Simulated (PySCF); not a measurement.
# Timings for C4H16O4Si4: KT2 and PBE0

C4H16O4Si4 (SMILES C[SiH]1O[SiH](C)O[SiH](C)O[SiH](C)O1) has 28 atoms, and is taken here as neutral and with spin multiplicity 1. An NMR calculation at the PBE0/6-31G* level (216 basis functions) finished in 57 s in PySCF, on 1 thread of an Arm Neoverse V2. Every run below took under five minutes.

Neighbour distances: Si–O 1.62 Å, Si–C 1.89 to 1.90 Å, Si–H 1.46 Å, C–H 1.09 Å. NMR calculations, run with PySCF 2.14.0 (with in-house routines). Settings: 6-31G* (216 functions); density fitting. Each run used 1 thread of an Arm Neoverse V2.
- KT2: 81 s; mean C shielding 191.0 ppm, mean H shielding 30.84 ppm, HOMO–LUMO gap 6.92 eV
- PBE0: 57 s; mean C shielding 193.1 ppm, mean H shielding 30.93 ppm, HOMO–LUMO gap 9.39 eV

On like hardware and at like settings, PBE0 took about 0.71 times as long as KT2. A ratio under one can come from fewer iterations or a quieter host.

Each time is the wall time of a single run on a shared host, where other jobs can slow it. Results belong to these settings; their convergence is not shown here.
